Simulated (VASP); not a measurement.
# What PBE and r²SCAN cost for RuInF4

The system is a crystal of composition RuInF4. A run at the r²SCAN level (6 atoms, 6×6×10 k mesh) finished in 26 min in VASP, with 1 MPI rank on an Intel Xeon (Emerald Rapids).

Cell: 6 atoms, space group Cmmm, edges of 5.732, 5.732 and 3.263 Å, angles of 90°, 17.87 Å³ per atom. Single points with forces, stress and populations, run with VASP 6.6.1. Settings: a 6×6×10 k mesh; spin-polarised.

| Method | Basis | Gap (eV) | Pressure (GPa) | Largest force (eV/Å) | Net moment (μB) | Wall time | Hardware | Notes |
| --- | --- | --- | --- | --- | --- | --- | --- | --- |
| PBE | PAW (F, In_d, Ru_pv), 600 eV | none | 0.0 | 0.077 | 0.97 | 10 min | 1 MPI rank, Intel Xeon | also fields on a grid |
| r²SCAN | PAW (F, In_d, Ru_pv), 660 eV | none | −2.0 | 0.221 | 1.00 | 26 min | 1 MPI rank, Intel Xeon (Emerald Rapids) |  |

No ratio is drawn from the two times, since the runs differ in hardware and settings. The time of r²SCAN includes a first step with PBE, which took 7.9 min.

Each step of the r²SCAN run was launched with `mpirun -np 1 vasp_std > vasp.out`.

Each time is the wall time of a single run on a shared host, where other jobs can slow it. Results belong to these settings; their convergence is not shown here.
